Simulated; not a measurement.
# The cost of calculations on C2F2N2O2Si

C2F2N2O2Si (SMILES O=C=N[Si](F)(F)N=C=O) has 9 atoms, and is taken here as neutral and with spin multiplicity 1. A run at the CCSD(T)/def2-SVP level (130 basis functions) needed 21 s, on 4 threads of an AMD EPYC 7R43 (Zen 3). Every run below took under a minute.

Neighbour distances: Si–F 1.57 Å, Si–N 1.67 Å, C–O 1.16 Å, C–N 1.20 Å. Single points, run with an electronic-structure code. Hardware for each run: 4 threads of an AMD EPYC 7R43 (Zen 3).

| Method | Basis | Energy (hartree) | Correlation energy (hartree) | HOMO–LUMO gap (eV) | Dipole (D) | Wall time | Notes |
| --- | --- | --- | --- | --- | --- | --- | --- |
| BLYP-D4 | def2-TZVPP (290 functions) | −825.79393 | – | 6.68 | – | 2.2 s |  |
| revPBE-D4 | def2-TZVPP (290 functions) | −825.63193 | – | 6.73 | – | 2.2 s |  |
| B97M-V | def2-TZVPP (290 functions) | −825.63680 | – | 7.51 | – | 7.5 s |  |
| r²SCAN-D4 | def2-TZVPP (290 functions) | −825.56956 | – | 7.33 | 0.18 | 5.5 s | also forces |
| HSE06-D4 | def2-TZVPP (290 functions) | −825.12878 | – | 8.36 | – | 4.6 s |  |
| PBE0-D4 | def2-TZVPP (290 functions) | −825.15846 | – | 9.14 | – | 4.2 s |  |
| r²SCAN0-D4 | def2-TZVPP (290 functions) | −825.47938 | – | 9.58 | – | 6.5 s |  |
| B2PLYP | def2-TZVPP (290 functions) | −825.39108 | – | – | – | 8.5 s | 13 frozen orbitals |
| MP2 | def2-TZVPP (290 functions) | −824.40157 | −1.71494 | – | – | 6.0 s | 13 frozen orbitals |
| RPA@PBE | def2-TZVPP (290 functions) | −825.13438 | −2.56089 | – | – | 9.0 s | 13 frozen orbitals |
| CCSD(T) | def2-SVP (130 functions) | −823.30362 | −1.39918 | – | – | 21 s | 13 frozen orbitals |

At the same numerical settings on the same kind of machine, B2PLYP/def2-TZVPP took about 3.8 times as long as BLYP-D4/def2-TZVPP, MP2/def2-TZVPP about 2.7 times and RPA@PBE/def2-TZVPP about 4.0 times. No ratio to BLYP-D4/def2-TZVPP is drawn for r²SCAN-D4/def2-TZVPP or CCSD(T)/def2-SVP, since the runs differ in settings.

The CCSD(T)/def2-SVP run was launched with `dft run in.yaml --threads 4 --pin off --events-out ev --progress --plain --max-ram 11315MiB`.

Times are wall-clock times, each measured once on a shared host, where other jobs can slow it. The program was a development build of December 2026, and later builds may differ in speed. Unless noted, its times include a search for a lower state from other starts. The results hold for the settings shown, and need not be converged.
